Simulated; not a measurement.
# C2H4BClF2 at 2 levels of theory: results, times and hardware

C2H4BClF2 (SMILES CC(F)B(F)Cl) has 10 atoms, and is taken here as neutral and with spin multiplicity 1. A run at the r²SCAN-D4/def2-SVP level (108 basis functions) took 0.96 s, on 2 threads of an Intel Xeon 6975P-C (Granite Rapids). Every run below took under ten seconds.

Neighbour distances include: B–Cl 1.71 Å, C–F 1.39 Å, B–F 1.31 Å, C–C 1.53 Å. Single points, run with an electronic-structure code. Each run used 2 threads of an Intel Xeon 6975P-C (Granite Rapids).

| Method | Basis | Energy (hartree) | HOMO–LUMO gap (eV) | Wall time | Notes |
| --- | --- | --- | --- | --- | --- |
| r²SCAN-D4 | def2-SVP (108 functions) | −762.90391 | 6.26 | 0.96 s | no search from other starts |
| HF | STO-3G (38 functions) | −752.27734 | – | 0.12 s |  |

No cost ratio is given, since the runs differ in settings.

The r²SCAN-D4/def2-SVP run was launched with `dft run input.yaml --threads 2 --pin off --max-ram 4350MiB --events-out events.jsonl --progress --plain --runs-dir runs`.

Times are wall-clock times, each measured once on a shared host, where other jobs can slow it. The program was a development build of December 2026, and later builds may differ in speed. Unless noted, its times include a search for a lower state from other starts. The results hold for the settings shown, and need not be converged.
